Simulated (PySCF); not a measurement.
# Timings for C6H6O2: BP86 and PBE0

C6H6O2 (SMILES C#CC(C)=CC(=O)O) has 14 atoms, and is taken here as neutral and with spin multiplicity 1. An NMR calculation at the PBE0/pcSseg-1 level (166 basis functions) finished in 39 s in PySCF, on 1 thread of an Arm Neoverse N1. Every run below took under five minutes.

Neighbour distances: C–O 1.21 to 1.35 Å, C–C 1.20 to 1.50 Å, O–H 0.97 Å, C–H 1.05 to 1.09 Å. NMR calculations, computed with PySCF 2.14.0 (with in-house routines). Settings: density fitting. Hardware for each run: 1 thread of an Arm Neoverse N1.
- BP86 (6-311+G(2d,p), 252 functions): 80 s; mean C shielding 75.1 ppm, mean H shielding 28.25 ppm, HOMO–LUMO gap 3.33 eV
- PBE0 (pcSseg-1, 166 functions; also field gradients and fields on a grid): 39 s; mean C shielding 75.2 ppm, mean H shielding 27.93 ppm, HOMO–LUMO gap 5.53 eV

No ratio is drawn from the two times, since the runs differ in settings.

Times are wall-clock times, each measured once on a host shared with other jobs, which makes it rough. The results hold for the settings shown, and need not be converged.
